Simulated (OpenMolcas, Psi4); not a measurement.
# Si2H3Cl at 7 levels of theory: results, times and hardware

Si2H3Cl (SMILES [SiH3][Si]Cl) has 6 atoms, and is taken here as neutral and with spin multiplicity 3, which need not be its ground state. A run at the MP2/aug-cc-pV(D+d)Z level (123 basis functions) finished in 26 s in Psi4, on 1 thread of an AMD EPYC 9R45 (Zen 5).

Neighbour distances: Si–Cl 2.08 Å, Si–Si 2.28 Å, Si–H 1.46 to 1.47 Å. Single points, computed with Psi4 1.11.

| Method | Basis | Energy (hartree) | Correlation energy (hartree) | Dipole (D) | Wall time | Hardware | Notes |
| --- | --- | --- | --- | --- | --- | --- | --- |
| HF | aug-pcseg-2 (219 functions) | −1041.47991 | – | 1.42 | 6.3 s | 1 thread, Intel Xeon Platinum 8375C (Ice Lake) | unrestricted; sfX2C; density fitting |
| ωB97M-V | 6-311+G** (108 functions) | −1040.88206 | – | 1.60 | 4.3 min | 1 thread, AMD EPYC 7R43 (Zen 3) | unrestricted |
| B2PLYP | 6-311+G** (108 functions) | −1040.55161 | – | – | 35 s | 1 thread, AMD EPYC 7R43 (Zen 3) | 15 frozen orbitals; unrestricted; density fitting for correlation |
| MP2 | aug-cc-pV(D+d)Z (123 functions) | −1039.42671 | −0.32282 | – | 26 s | 1 thread, AMD EPYC 9R45 (Zen 5) | 15 frozen orbitals; restricted open-shell |

No ratio to HF/aug-pcseg-2 is drawn for ωB97M-V/6-311+G**, B2PLYP/6-311+G** or MP2/aug-cc-pV(D+d)Z, since the runs differ in hardware and settings.

The geometry is the same as above. Single points with forces, computed with OpenMolcas 26.06. Settings: unrestricted. Hardware for each run: 1 thread of an Arm Neoverse V1.

| Method | Basis | Energy (hartree) | Dipole (D) |
| --- | --- | --- | --- |
| BLYP | 6-311G** (96 functions) | −1040.95184 | 1.45 |
| r²SCAN | 6-31G (45 functions) | −1040.73523 | 2.19 |
| HF | def2-SVP (69 functions) | −1038.75486 | 1.61 |
| PBE0 | def2-SVP (69 functions) | −1040.21364 | 1.19 |

The MP2/aug-cc-pV(D+d)Z run was launched with `psi4 -n 1 input.inp input.out`.

Each time is the wall time of a single run on a shared host, where other jobs can slow it. The results hold for the settings shown, and need not be converged.
